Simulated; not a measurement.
# AlN at 2 levels of theory: results, times and hardware

The system is a periodic cell of composition AlN. A run at the r²SCAN level (64 atoms, 1×1×1 shifted k mesh) finished in 9.1 s, on one NVIDIA H100 GPU and 2 threads of an AMD EPYC 7R13 (Zen 3). Every run below took under ten seconds.

Cell: 64 atoms, space group P1, edges of 8.755 Å, angles of 90°, 10.49 Å³ per atom. Single points with forces, populations and analysis of states, run with an electronic-structure code. Settings: a 1×1×1 shifted k mesh; no spin polarisation; symmetry off. Each run used one NVIDIA H100 GPU and 2 threads of an AMD EPYC 7R13 (Zen 3).

| Method | Basis | Gap (eV) | Largest force (eV/Å) | Wall time |
| --- | --- | --- | --- | --- |
| PBE | PAW, 420 eV | 3.73 | 3.827 | 6.0 s |
| r²SCAN | PAW, 500 eV | 4.33 | 3.918 | 9.1 s |

No ratio is drawn from the two times, since the runs differ in settings. The forces show that the atoms are well away from equilibrium.

The r²SCAN run was launched with `dft run in.yaml --threads 2 --pin off --max-ram 20900MiB --runs-dir r --events-out ev --progress --plain --backend cuda --devices 0, --max-vram 18GiB`.

Each time is the wall time of a single run on a host shared with other jobs, which makes it rough. Other jobs may have used the GPU too. The program was a development build of December 2026, and later builds may differ in speed. Gaps are read on the k mesh, which can miss the band edges. The 1×1×1 mesh is coarse, and a denser one would cost more. Results belong to these settings; their convergence is not shown here.
